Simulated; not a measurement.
# C3H2F2O: results and run times by method

C3H2F2O (SMILES FC1(F)C=CO1) has 8 atoms, and is taken here as neutral and with spin multiplicity 1. A run at the CCSD(T)/def2-TZVPP level (214 basis functions) finished in 2.3 min, on 4 threads of an Arm Neoverse V1. Every run below took under five minutes.

Neighbour distances: C–F 1.33 Å, C–O 1.39 to 1.44 Å, C–C 1.33 to 1.51 Å, C–H 1.07 to 1.08 Å. Single points, computed with an electronic-structure code. Hardware for each run: 4 threads of an Arm Neoverse V1.

| Method | Basis | Energy (hartree) | Correlation energy (hartree) | HOMO–LUMO gap (eV) | Dipole (D) | Wall time | Notes |
| --- | --- | --- | --- | --- | --- | --- | --- |
| PBE-D4 | def2-TZVPP (214 functions) | −390.12886 | – | 4.47 | 2.43 | 2.0 s | also forces |
| r²SCAN-D4 | def2-TZVPP (214 functions) | −390.34650 | – | 4.94 | 2.56 | 4.2 s | also forces |
| B3LYP-D4 | def2-TZVPP (214 functions) | −390.53322 | – | 6.35 | 2.71 | 3.7 s | also forces |
| PBE0-D4 | def2-TZVPP (214 functions) | −390.12913 | – | 6.85 | – | 3.4 s |  |
| ωB97X-V | def2-TZVPP (214 functions) | −390.40484 | – | 11.54 | – | 6.5 s |  |
| B2PLYP | def2-TZVPP (214 functions) | −390.27402 | – | – | – | 4.8 s | 6 frozen orbitals |
| MP2 | def2-QZVPP (402 functions) | −389.90420 | −1.28626 | – | – | 21 s | 6 frozen orbitals |
| CCSD(T) | def2-TZVPP (214 functions) | −389.85042 | −1.24927 | – | – | 2.3 min | 6 frozen orbitals |

With matching settings and hardware, r²SCAN-D4/def2-TZVPP took about 2.1 times as long as PBE-D4/def2-TZVPP, and B3LYP-D4/def2-TZVPP about 1.9 times. No ratio to PBE-D4/def2-TZVPP is drawn for the other higher levels, since the runs differ in settings.

Neighbour distances at the start: C–F 1.34 Å, C–O 1.40 to 1.47 Å, C–C 1.35 to 1.52 Å, C–H 1.09 to 1.10 Å. Geometry optimisations, run with an electronic-structure code.

| Method | Basis | Energy (hartree) | Dipole (D) | Wall time | Hardware |
| --- | --- | --- | --- | --- | --- |
| r²SCAN-D4 | def2-SVP (94 functions) | −389.87719 | 2.48 | 44 s | 1 thread, Arm Neoverse V1 |
| PBE0-D4 | def2-TZVP (198 functions) | −390.12840 | 2.69 | 28 s | 4 threads, Arm Neoverse V1 |

No ratio is drawn from the two times, since the runs differ in hardware and settings.

The CCSD(T)/def2-TZVPP run was launched with `dft run in.yaml --threads 4 --pin off --events-out ev --progress --plain --max-ram 10444MiB`.

Each time is the wall time of a single run on a shared host, where other jobs can slow it. The program was a development build of December 2026, and later builds may differ in speed. Unless noted, its times include a search for a lower state from other starts. The results hold for the settings shown, and need not be converged.
